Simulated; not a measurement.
# Timings for CH2Ti: PBE, SC-NEVPT2 and more

CH2Ti has 4 atoms, and is taken here as neutral and with spin multiplicity 3, which need not be its ground state. A run at the SC-NEVPT2(10,10)/def2-SVP level (55 basis functions) finished in 72 s, on 1 thread of an Arm Neoverse V1. Every run below took under five minutes.

Neighbour distances: Ti–C 1.81 Å, C–H 1.09 Å. Single points, run with an electronic-structure code. Settings: def2-SVP (55 functions). Each one ran with 1 thread of an Arm Neoverse V1.

| Method | Energy (hartree) | Correlation energy (hartree) | Wall time | Notes |
| --- | --- | --- | --- | --- |
| PBE | −888.20989 | – | 24 s | unrestricted |
| revPBE | −888.38310 | – | 23 s | unrestricted |
| r²SCAN | −888.43300 | – | 58 s | unrestricted |
| HF | −887.19709 | – | 10 s | unrestricted |
| HSE06 | −888.22237 | – | 19 s | unrestricted |
| PBE0 | −888.23269 | – | 18 s | unrestricted |
| ωB97M-V | −888.39241 | – | 1.8 min | unrestricted |
| B2PLYP | −888.17116 | – | 37 s | 10 frozen orbitals; unrestricted |
| RPA@PBE | −887.54418 | −0.40474 | 43 s | 10 frozen orbitals; unrestricted |
| SC-NEVPT2(10,10) | −887.39251 | – | 72 s | frozen core; restricted open-shell |

No ratio to PBE is drawn for the higher levels, because of different settings or searches for a lower state. ⟨S²⟩ of the unrestricted determinant reaches 2.78, against 2.00 for a pure spin state.

The SC-NEVPT2(10,10) run was launched with `dft run in.yaml --threads 1 --pin off --events-out ev --progress --plain --max-ram 2393MiB`.

Each time is the wall time of a single run on a shared host, where other jobs can slow it. The program was a development build of December 2026, and later builds may differ in speed. Unless noted, its times include a search for a lower state from other starts. The results hold for the settings shown, and need not be converged.
